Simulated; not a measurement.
# How long does PBE0 take for GaSiH4OCl?

GaSiH4OCl (SMILES [SiH3][O][GaH][Cl]) has 8 atoms, and is taken here as neutral and with spin multiplicity 3, which need not be its ground state. A run at the PBE0/def2-TZVPD level (219 basis functions) took 83 s, on 2 threads of an AMD EPYC 7R43 (Zen 3). Every run below took under five minutes.

Neighbour distances include: Ga–Cl 2.16 Å, Ga–O 1.77 Å, Si–O 1.66 Å, Ga–H 1.55 Å. Single point, run with an electronic-structure code. Settings: def2-TZVPD (219 functions); unrestricted. PBE0 took 83 s on 2 threads of an AMD EPYC 7R43 (Zen 3). Result: energy −2751.51769 hartree.

Another geometry was used too. Neighbour distances include: Ga–Cl 2.07 Å, Ga–O 1.74 Å, Si–O 1.64 Å, Ga–H 1.53 Å. Single point, run with an electronic-structure code. Settings: def2-SVP (102 functions); unrestricted; no search from other starts. r²SCAN-D4 took 9.3 s on 2 threads of an AMD EPYC 7R43 (Zen 3). Result: energy −2751.43037 hartree.

The PBE0/def2-TZVPD run was launched with `dft run input.yaml --threads 2 --pin off --max-ram 4350MiB --events-out events.jsonl --progress --plain --runs-dir runs`.

Each time is the wall time of a single run on a host shared with other jobs, which makes it rough. The times of the program are those of a development build of December 2026. Unless noted, its times include a search for a lower state from other starts. The results hold for the settings shown, and need not be converged.
